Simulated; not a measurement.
# CClFGe at 2 levels of theory: results, times and hardware

CClFGe (SMILES [F][Ge]#[C]Cl) has 4 atoms, and is taken here as neutral and with spin multiplicity 1. A run at the r²SCAN-D4/def2-SVP level (78 basis functions) took 4.5 s, on 1 thread of an Intel Xeon at 2.5 GHz (Skylake/Cascade Lake). Every run below took under ten seconds.

Neighbour distances: Ge–F 1.80 Å, Ge–C 1.84 Å, C–Cl 1.62 Å. Single points, run with an electronic-structure code. Hardware for each run: 1 thread of an Intel Xeon at 2.5 GHz (Skylake/Cascade Lake).

| Method | Basis | Energy (hartree) | Wall time | Notes |
| --- | --- | --- | --- | --- |
| r²SCAN-D4 | def2-SVP (78 functions) | −2674.43242 | 4.5 s | no search from other starts |
| HF | STO-3G (37 functions) | −2641.58140 | 2.0 s |  |

No cost ratio is given, since the runs differ in settings.

The r²SCAN-D4/def2-SVP run was launched with `dft run input.yaml --threads 1 --pin off --max-ram 2610MiB --events-out events.jsonl --progress --plain --runs-dir runs`.

Each time is the wall time of a single run on a shared host, where other jobs can slow it. The times of the program are those of a development build of December 2026. Unless noted, its times include a search for a lower state from other starts. The results hold for the settings shown, and need not be converged.
